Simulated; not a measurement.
# The cost of calculations on BeAg2SiSe4

The system is a crystal of composition BeAg2SiSe4. A run at the r²SCAN level (8 atoms, 6×6×6 k mesh) needed 54 s, on 2 threads of an Arm Neoverse V1. Every run below took under five minutes.

Cell: 8 atoms, space group I-4, edges of 6.612 Å, angles of 127°, 127° and 78.3°, 22.34 Å³ per atom. Single points with forces, stress and bands on a path, run with an electronic-structure code. Settings: a 6×6×6 k mesh; no spin polarisation. Each run used 2 threads of an Arm Neoverse V1.
- PBE (plane waves to 420 eV with PAW): 27 s; gap 1.38 eV, pressure 1.5 GPa, largest force 0.225 eV/Å
- r²SCAN (plane waves to 500 eV with PAW): 54 s; gap 1.89 eV, pressure 0.0 GPa, largest force 0.004 eV/Å

No ratio is drawn from the two times, since the runs differ in settings.

Starting cell: 8 atoms, space group I-4, edges of 6.598 Å, angles of 127.9°, 127.9° and 76.9°, 21.73 Å³ per atom. Relaxation of cell and atoms, computed with an electronic-structure code. Settings: plane waves to 500 eV with PAW; a 6×6×6 k mesh; no spin polarisation. r²SCAN+rVV10 took 3.0 min on 4 threads of an Arm Neoverse N1. Result: relaxed volume 22.00 Å³/atom, gap 1.90 eV.

The r²SCAN run was launched with `dft run input.yaml --threads 2 --pin off --max-ram 3686MiB --backend cpu --events-out ev --progress --plain --runs-dir out`.

Each time is the wall time of a single run on a shared host, where other jobs can slow it. The program was a development build of December 2026, and later builds may differ in speed. Gaps are read on the k mesh, which can miss the band edges. The results hold for the settings shown, and need not be converged.
